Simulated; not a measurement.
Al3H3O6 at 3 levels of theory: results, times and hardware

Al3H3O6 has 12 atoms, and is taken here with a charge of −1 and with spin multiplicity 2. A run at the PBE0-D4/def2-SVP level (153 basis functions) needed 3.3 s, on 4 threads of an AMD EPYC 9R45 (Zen 5). Every run below took under ten seconds.

Neighbour distances: Al–O 1.69 to 1.88 Å, O–O 1.59 Å, Al–H 1.56 Å, O–H 0.96 Å. Single points, computed with an electronic-structure code. Settings: def2-SVP (153 functions); unrestricted; no search from other starts. Each run used 4 threads of an AMD EPYC 9R45 (Zen 5).

Method   Energy (hartree)  Wall time  Notes
PBE-D4   −1179.37164       1.9 s      started from an earlier run
PBE0-D4  −1179.42213       3.3 s
ωB97M-V  −1180.08062       6.5 s      started from an earlier run

No ratio to PBE-D4 is drawn for PBE0-D4 or ωB97M-V, because of different settings or a start from an earlier run. The highest filled level lies above zero in at least one run, where the extra charge is then held only by the finite basis.

The PBE0-D4 run was launched with:
    dft run in.yaml --threads 4 --pin off --events-out ev --progress --plain --max-ram 4787MiB

Each time is the wall time of a single run on a host shared with other jobs, which makes it rough. The program was a development build of December 2026, and later builds may differ in speed. Results belong to these settings; their convergence is not shown here.
